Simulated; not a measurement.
# What PBEsol and HSE06 cost for Sn31Te32

The system is a supercell of composition Sn31Te32. A run at the HSE06 level (63 atoms, 1×1×1 shifted k mesh) took 3.9 min, on one NVIDIA GB300 GPU and 8 threads of an Arm Neoverse V2. Every run below took under five minutes.

Cell: 63 atoms, edges of 12.569 Å, angles of 90°, 31.52 Å³ per atom. Single point with forces, populations and analysis of states, computed with an electronic-structure code. Settings: plane waves to 420 eV with PAW; a 1×1×1 shifted k mesh; spin-polarised; symmetry off. HSE06 took 3.9 min on one NVIDIA GB300 GPU and 8 threads of an Arm Neoverse V2. Result: largest force 0.040 eV/Å.

At one k point in this cell, the results of HSE06 may be off.

Starting cell: 63 atoms, edges of 12.569 Å, angles of 90°, 31.52 Å³ per atom. Its atoms' positions may differ from those above. Relaxation of the atoms, run with an electronic-structure code. Further output: populations. Settings: plane waves to 420 eV with PAW; a 1×1×1 shifted k mesh; no spin polarisation; symmetry off. PBEsol took 9.4 s on one NVIDIA GB300 GPU and 8 threads of an Arm Neoverse V2. Result: no gap.

The HSE06 run was launched with `dft run in.yaml --threads 8 --pin off --max-ram 118750MiB --runs-dir r --events-out ev --progress --plain --backend cuda --devices 0,`.

Times are wall-clock times, each measured once on a host shared with other jobs, which makes it rough. Other jobs may have used the GPU too. The times of the program are those of a development build of December 2026. With spin, its times can include a search for a lower state. The 1×1×1 mesh is coarse, and a denser one would cost more. The results hold for the settings shown, and need not be converged.
